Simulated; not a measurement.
# CH7N2O: results and run times by method

CH7N2O (SMILES NC=O.[NH4+]) has 11 atoms, and is taken here with a charge of +1 and with spin multiplicity 1. A run at the CCSD(T)/def2-TZVPPD level (270 basis functions) finished in 2.8 min, on 4 threads of an Arm Neoverse V1. Every run below took under five minutes.

Neighbour distances: C–O 1.23 Å, C–N 1.32 Å, N–H 1.01 to 1.11 Å, C–H 1.10 Å. No bond of normal length joins NH4 and CH3NO, which come within 1.45 Å. Single points, computed with an electronic-structure code. Each one ran with 4 threads of an Arm Neoverse V1.

| Method | Basis | Energy (hartree) | Correlation energy (hartree) | HOMO–LUMO gap (eV) | Wall time | Notes |
| --- | --- | --- | --- | --- | --- | --- |
| BLYP-D4 | def2-TZVPPD (270 functions) | −226.88849 | – | – | 2.2 s |  |
| PBE-D4 | def2-TZVPPD (270 functions) | −226.68527 | – | – | 2.0 s |  |
| B97M-V | def2-TZVPPD (270 functions) | −226.89777 | – | – | 8.5 s |  |
| r²SCAN-D4 | def2-TZVPPD (270 functions) | −226.82212 | – | – | 4.3 s |  |
| HF | STO-3G (27 functions) | −222.61866 | – | – | 0.10 s |  |
| HSE06-D4 | def2-TZVPPD (270 functions) | −226.68036 | – | – | 2.7 s |  |
| PBE0-D4 | def2-TZVPPD (270 functions) | −226.69201 | – | 8.41 | 2.4 s |  |
| ωB97M-V | def2-TZVPPD (270 functions) | −226.84772 | – | – | 8.0 s |  |
| B2PLYP | def2-TZVPPD (270 functions) | −226.77211 | – | – | 6.0 s | 4 frozen orbitals |
| MP2 | def2-QZVPPD (486 functions) | −226.52643 | −0.89636 | – | 20 s | 4 frozen orbitals |
| CCSD(T) | def2-TZVPPD (270 functions) | −226.51836 | −0.89798 | – | 2.8 min | 4 frozen orbitals |

With matching settings and hardware, ωB97M-V/def2-TZVPPD took about 3.9 times as long as PBE-D4/def2-TZVPPD, B2PLYP/def2-TZVPPD about 2.9 times and CCSD(T)/def2-TZVPPD about 81 times. No ratio to PBE-D4/def2-TZVPPD is drawn for MP2/def2-QZVPPD, since the runs differ in settings.

The CCSD(T)/def2-TZVPPD run was launched with `dft run in.yaml --threads 4 --pin off --events-out ev --progress --plain --max-ram 9574MiB`.

Times are wall-clock times, each measured once on a shared host, where other jobs can slow it. The program was a development build of December 2026, and later builds may differ in speed. Unless noted, its times include a search for a lower state from other starts. The results hold for the settings shown, and need not be converged.
